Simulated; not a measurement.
# SiPNH5O at 2 levels of theory: results, times and hardware

SiPNH5O (SMILES NPO[SiH2]) has 9 atoms, and is taken here as neutral and with spin multiplicity 2. A run at the r²SCAN-D4/def2-SVP level (89 basis functions) finished in 2.7 s, on 2 threads of an Arm Neoverse V1. Every run below took under ten seconds.

Neighbour distances include: P–O 1.65 Å, P–N 1.69 Å, Si–O 1.64 Å, P–H 1.42 Å. Single points, computed with an electronic-structure code. Settings: unrestricted. Each one ran with 2 threads of an Arm Neoverse V1.
- r²SCAN-D4 (def2-SVP, 89 functions; no search from other starts): 2.7 s; energy −763.39622 hartree
- HF (STO-3G, 33 functions): 0.16 s; energy −752.95772 hartree

No ratio is drawn from the two times, since the runs differ in settings.

The r²SCAN-D4/def2-SVP run was launched with `dft run input.yaml --threads 2 --pin off --max-ram 4350MiB --events-out events.jsonl --progress --plain --runs-dir runs`.

Times are wall-clock times, each measured once on a host shared with other jobs, which makes it rough. The times of the program are those of a development build of December 2026. Unless noted, its times include a search for a lower state from other starts. Results belong to these settings; their convergence is not shown here.
